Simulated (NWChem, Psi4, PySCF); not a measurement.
The cost of calculations on SiH3SCl

SiH3SCl (SMILES S[SiH2]Cl) has 6 atoms, and is taken here as neutral and with spin multiplicity 1.

Neighbour distances: Si–Cl 2.05 Å, Si–S 2.12 Å, S–H 1.34 Å, Si–H 1.48 Å. Single points, run with Psi4 1.11.

Method   Basis                           Energy (hartree)  HOMO–LUMO gap (eV)  Dipole (D)  Wall time  Hardware                                       Notes
PBE      6-31G** (69 functions)          −1149.17997       5.82                1.37        18 s       1 thread, AMD EPYC 7R43 (Zen 3)                also forces
TPSS     6-31G (45 functions)            −1149.67546       5.99                1.92        25 s       1 thread, AMD EPYC 7R43 (Zen 3)                also forces
HF       def2-SVP (69 functions)         −1147.42459       14.65               1.38        3.9 s      1 thread, AMD EPYC 7R43 (Zen 3)                also forces
B3LYP    6-31G* (63 functions)           −1149.75379       7.50                1.41        14 s       1 thread, AMD EPYC 7R43 (Zen 3)                Cartesian functions; also forces
PBE0     def2-SVP (69 functions)         −1148.98302       8.26                1.25        12 s       1 thread, AMD EPYC 7R43 (Zen 3)
PBE0-DH  jun-cc-pV(D+d)Z (96 functions)  −1151.95693       –                   –           6.0 s      1 thread, Intel Xeon 6975P-C (Granite Rapids)  15 frozen orbitals; DKH3; density fitting with cc-pvdz-jkfit; density fitting for correlation

No ratio to PBE/6-31G** is drawn for the higher levels, since the runs differ in hardware or settings.

The geometry is the same as above. Single points, run with NWChem 7.3.0.

Method      Basis                        Energy (hartree)  Correlation energy (hartree)  Dipole (D)  Notes
TPSS-D3(0)  6-31+G*                      −1149.77056       –                             –
PBE0        aug-cc-pVDZ (108 functions)  −1149.35586       –                             1.17
MP2         def2-TZVP (129 functions)    −1148.30243       −0.47420                      –           15 frozen orbitals

No ratio to TPSS-D3(0)/6-31+G* is drawn for PBE0/aug-cc-pVDZ or MP2/def2-TZVP, since the runs differ in hardware or settings.

Another geometry was used too. Neighbour distances: Si–Cl 2.07 Å, Si–S 2.13 Å, S–H 1.35 Å, Si–H 1.48 to 1.49 Å. NMR calculations, run with PySCF 2.14.0 (with in-house routines). Settings: pcSseg-2 (171 functions); density fitting. Each one ran with 1 thread of an Arm Neoverse V1.

Method  Mean H shielding (ppm)  HOMO–LUMO gap (eV)
PBE     26.89                   5.58
PBE0    27.10                   7.72

Another geometry was used too. Neighbour distances: Si–Cl 2.20 Å, Si–S 2.26 Å, S–H 1.35 Å, Si–H 1.46 Å. Single point, computed with PySCF 2.14.0. Settings: DZVP (60 functions), CCSD(T). Result: energy −1147.96839 hartree, correlation energy −0.38937 hartree.

The MP2/def2-TZVP run was launched with:
    nwchem run.nw > run.out

Each time is the wall time of a single run on a host shared with other jobs, which makes it rough. Results belong to these settings; their convergence is not shown here.
